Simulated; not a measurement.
# CuAlBr4 at 2 levels of theory: results, times and hardware

The system is a crystal of composition CuAlBr4. A relaxation of cell and atoms at the r²SCAN+rVV10 level (6 atoms, 6×6×4 k mesh) finished in 67 s, on 2 threads of an Arm Neoverse V2. Every run below took under five minutes.

Starting cell: 6 atoms, space group P4/mmm, edges of 4.611, 4.611 and 6.572 Å, angles of 90°, 23.29 Å³ per atom. Relaxation of cell and atoms, computed with an electronic-structure code. Settings: plane waves to 500 eV with PAW; a 6×6×4 k mesh; no spin polarisation. r²SCAN+rVV10 took 67 s on 2 threads of an Arm Neoverse V2. Result: relaxed volume 23.73 Å³/atom, no gap.

Starting cell: 6 atoms, space group P1, edges of 4.646, 4.559 and 6.565 Å, angles of 90.3°, 89.6° and 89.6°, 23.17 Å³ per atom. Relaxation of cell and atoms, computed with an electronic-structure code. Settings: plane waves to 420 eV with PAW; a 4×4×4 k mesh; no spin polarisation. PBEsol took 3.6 min on 2 threads of an Arm Neoverse V2. Result: relaxed volume 25.98 Å³/atom, gap 1.31 eV.

The r²SCAN+rVV10 run was launched with `dft run input.yaml --threads 2 --pin off --max-ram 2211MiB --backend cpu --events-out ev --progress --plain --runs-dir out`.

Each time is the wall time of a single run on a host shared with other jobs, which makes it rough. The program was a development build of December 2026, and later builds may differ in speed. Gaps are read on the k mesh, which can miss the band edges. Results belong to these settings; their convergence is not shown here.
